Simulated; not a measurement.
# How long does r²SCAN take for C5H8O2?

C5H8O2 (SMILES COC1=CCCO1) has 15 atoms, and is taken here as neutral and with spin multiplicity 1. A run at the r²SCAN-D4/def2-SVP level (138 basis functions) took 1.7 s, on 4 threads of an Arm Neoverse V1. Every run below took under ten seconds.

Neighbour distances: C–O 1.35 to 1.43 Å, C–C 1.33 to 1.54 Å, C–H 1.07 to 1.09 Å. Single points, computed with an electronic-structure code. Hardware for each run: 4 threads of an Arm Neoverse V1.

| Method | Basis | Energy (hartree) | Wall time | Notes |
| --- | --- | --- | --- | --- |
| r²SCAN-D4 | def2-SVP (138 functions) | −345.30127 | 1.7 s | no search from other starts |
| HF | STO-3G (43 functions) | −339.35801 | 0.18 s |  |

No cost ratio is given, since the runs differ in settings.

The r²SCAN-D4/def2-SVP run was launched with `dft run input.yaml --threads 4 --pin off --max-ram 8700MiB --events-out events.jsonl --progress --plain --runs-dir runs`.

Times are wall-clock times, each measured once on a shared host, where other jobs can slow it. The times of the program are those of a development build of December 2026. Unless noted, its times include a search for a lower state from other starts. Results belong to these settings; their convergence is not shown here.
